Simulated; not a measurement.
# How long does PBE0 take for Be8O8?

Be8O8 has 16 atoms, and is taken here as neutral and with spin multiplicity 3, which need not be its ground state. A run at the PBE0-D4/def2-TZVP level (400 basis functions) took 8.0 min, on 4 threads of an Intel Xeon Platinum 8259CL (Cascade Lake). Every run below took under ten minutes.

Neighbour distances: Be–O 1.44 Å. Single points, computed with an electronic-structure code. Settings: def2-TZVP (400 functions); unrestricted; no search from other starts. Each run used 4 threads of an Intel Xeon Platinum 8259CL (Cascade Lake).
- PBE-D4 (started from an earlier run): 44 s; energy −720.02293 hartree
- r²SCAN-D4 (started from an earlier run): 76 s; energy −720.52247 hartree
- PBE0-D4: 8.0 min; energy −720.00278 hartree

No ratio to PBE-D4 is drawn for r²SCAN-D4 or PBE0-D4, because of different settings or a start from an earlier run.

The PBE0-D4 run was launched with `dft run in.yaml --threads 4 --pin off --events-out ev --progress --plain --max-ram 6963MiB`.

Each time is the wall time of a single run on a shared host, where other jobs can slow it. The times of the program are those of a development build of December 2026. The results hold for the settings shown, and need not be converged.
